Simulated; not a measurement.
# What PBE and CCSD(T) cost for WSiH4O4F6

WSiH4O4F6 has 16 atoms, and is taken here as neutral and with spin multiplicity 1. A run at the CCSD(T)/def2-TZVP level (395 basis functions) finished in 47 s, on one NVIDIA H100 GPU and 4 threads of an AMD EPYC 7R13 (Zen 3). Every run below took under a minute.

Neighbour distances include: W–Si 3.41 Å, W–F 1.84 to 2.18 Å, W–O 1.99 Å, Si–O 1.63 to 1.72 Å. The geometry comes from a search for a transition state. Single points, run with an electronic-structure code. Settings: core potential. Each run used one NVIDIA H100 GPU and 4 threads of an AMD EPYC 7R13 (Zen 3).

| Method | Basis | Energy (hartree) | Dipole (D) | Wall time | Notes |
| --- | --- | --- | --- | --- | --- |
| LDA | def2-TZVPP | −1252.74622 | 1.81 | 4.4 s | also forces |
| PBE-D4 | def2-TZVPP | −1258.93116 | 1.78 | 6.2 s | also forces |
| B97M-V | def2-TZVPP | −1259.51343 | 1.81 | 6.3 s | also forces |
| r²SCAN-D4 | def2-TZVPP | −1259.54457 | 1.80 | 5.4 s | also forces |
| B3LYP-D4 | def2-TZVPP | −1259.94232 | 1.80 | 3.2 s | also forces |
| PBE0-D4 | def2-TZVPP | −1258.86437 | 1.81 | 4.5 s | also forces |
| ωB97M-V | def2-TZVPP | −1259.54827 | 1.73 | 5.1 s | also forces |
| PBE-QIDH | def2-TZVPP | −1258.54833 | – | 5.1 s |  |
| MP2 | def2-TZVPP | −1257.66993 | – | 3.7 s |  |
| CCSD(T) | def2-TZVP (395 functions) | −1257.65162 | – | 47 s |  |

No ratio to PBE-D4/def2-TZVPP is drawn for the higher levels, because of different settings or a GPU on a shared host.

Times are wall-clock times, each measured once on a host shared with other jobs, which makes it rough. Other jobs may have used the GPU too. The program was a development build of December 2026, and later builds may differ in speed. Unless noted, its times include a search for a lower state from other starts. The results hold for the settings shown, and need not be converged.
